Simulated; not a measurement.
# Timings for CH6AlInOS: BLYP, CCSD(T) and more

CH6AlInOS (SMILES C[S][AlH][O][InH2]) has 11 atoms, and is taken here as neutral and with spin multiplicity 1. A run at the CCSD(T)/def2-TZVPP level (280 basis functions) finished in 3.0 min, on 4 threads of an Intel Xeon at 2.6 GHz. Every run below took under five minutes.

Neighbour distances include: In–O 1.98 Å, Al–S 2.18 Å, C–S 1.82 Å, Al–O 1.67 Å. Single points, run with an electronic-structure code. Settings: core potential. Each one ran with 4 threads of an Intel Xeon at 2.6 GHz.

| Method | Basis | Energy (hartree) | Correlation energy (hartree) | HOMO–LUMO gap (eV) | Dipole (D) | Wall time | Notes |
| --- | --- | --- | --- | --- | --- | --- | --- |
| BLYP-D4 | def2-TZVPP (280 functions) | −947.79051 | – | 3.02 | – | 2.4 s |  |
| revPBE-D4 | def2-TZVPP (280 functions) | −947.75973 | – | 3.23 | – | 2.2 s |  |
| B97M-V | def2-TZVPP (280 functions) | −947.68328 | – | 3.49 | – | 8.5 s |  |
| r²SCAN-D4 | def2-TZVPP (280 functions) | −947.81171 | – | 3.71 | 3.49 | 4.6 s | also forces |
| HSE06-D4 | def2-TZVPP (280 functions) | −947.45085 | – | 4.27 | – | 3.9 s |  |
| LC-ωPBE | def2-TZVPP (280 functions) | −947.61841 | – | 9.56 | – | 3.0 s |  |
| PBE0-D4 | def2-TZVPP (280 functions) | −947.47239 | – | 5.03 | – | 3.6 s |  |
| B2PLYP | def2-TZVPP (280 functions) | −947.30911 | – | – | – | 6.5 s | 16 frozen orbitals |
| MP2 | def2-QZVPP (516 functions) | −946.27168 | −1.19852 | – | – | 22 s | 16 frozen orbitals |
| RPA@PBE | def2-TZVPP (280 functions) | −946.50855 | −1.53882 | – | – | 6.5 s | 16 frozen orbitals |
| CCSD(T) | def2-TZVPP (280 functions) | −946.08073 | −1.03358 | – | – | 3.0 min | 16 frozen orbitals |

On like hardware and at like settings, B2PLYP/def2-TZVPP took about 2.8 times as long as BLYP-D4/def2-TZVPP, RPA@PBE/def2-TZVPP about 2.8 times and CCSD(T)/def2-TZVPP about 76 times. No ratio to BLYP-D4/def2-TZVPP is drawn for r²SCAN-D4/def2-TZVPP or MP2/def2-QZVPP, since the runs differ in settings.

The CCSD(T)/def2-TZVPP run was launched with `dft run in.yaml --threads 4 --pin off --events-out ev --progress --plain --max-ram 10444MiB`.

Times are wall-clock times, each measured once on a host shared with other jobs, which makes it rough. The times of the program are those of a development build of December 2026. Unless noted, its times include a search for a lower state from other starts. Results belong to these settings; their convergence is not shown here.
